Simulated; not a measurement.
C4H3Cl2F at 4 levels of theory: results, times and hardware

C4H3Cl2F (SMILES FC(Cl)C#CCCl) has 10 atoms, and is taken here as neutral and with spin multiplicity 1. A run at the CCSD(T)/def2-SVP level (121 basis functions) finished in 18 s, on 2 threads of an Intel Xeon at 2.7 GHz. Every run below took under a minute.

Neighbour distances: C–Cl 1.81 to 1.82 Å, C–F 1.36 Å, C–C 1.21 to 1.46 Å, C–H 1.10 Å. Single points, run with an electronic-structure code. Each one ran with 2 threads of an Intel Xeon at 2.7 GHz.

Method   Basis                       Energy (hartree)  Correlation energy (hartree)  HOMO–LUMO gap (eV)  Dipole (D)  Wall time  Notes
PBE0     def2-SVPD (181 functions)   −1173.36021       –                             7.17                1.28        6.9 s      also forces
MP2      def2-TZVPP (281 functions)  −1172.95414       −1.25346                      –                   –           12 s       15 frozen orbitals
CCSD(T)  def2-SVP (121 functions)    −1172.13486       −1.05116                      –                   –           18 s       15 frozen orbitals

No ratio to PBE0/def2-SVPD is drawn for MP2/def2-TZVPP or CCSD(T)/def2-SVP, since the runs differ in settings.

Another geometry was used too. Neighbour distances: C–Cl 1.80 Å, C–F 1.36 Å, C–C 1.20 to 1.44 Å, C–H 1.09 to 1.10 Å. Single point, run with an electronic-structure code. Settings: def2-SVP (121 functions); no search from other starts. r²SCAN-D4 took 1.8 s on 2 threads of an Intel Xeon at 2.7 GHz. Result: energy −1173.71469 hartree.

The CCSD(T)/def2-SVP run was launched with:
    dft run input.yaml --threads 2 --pin off --max-ram 4350MiB --events-out events.jsonl --progress --plain --runs-dir runs

Each time is the wall time of a single run on a host shared with other jobs, which makes it rough. The times of the program are those of a development build of December 2026. Unless noted, its times include a search for a lower state from other starts. Results belong to these settings; their convergence is not shown here.
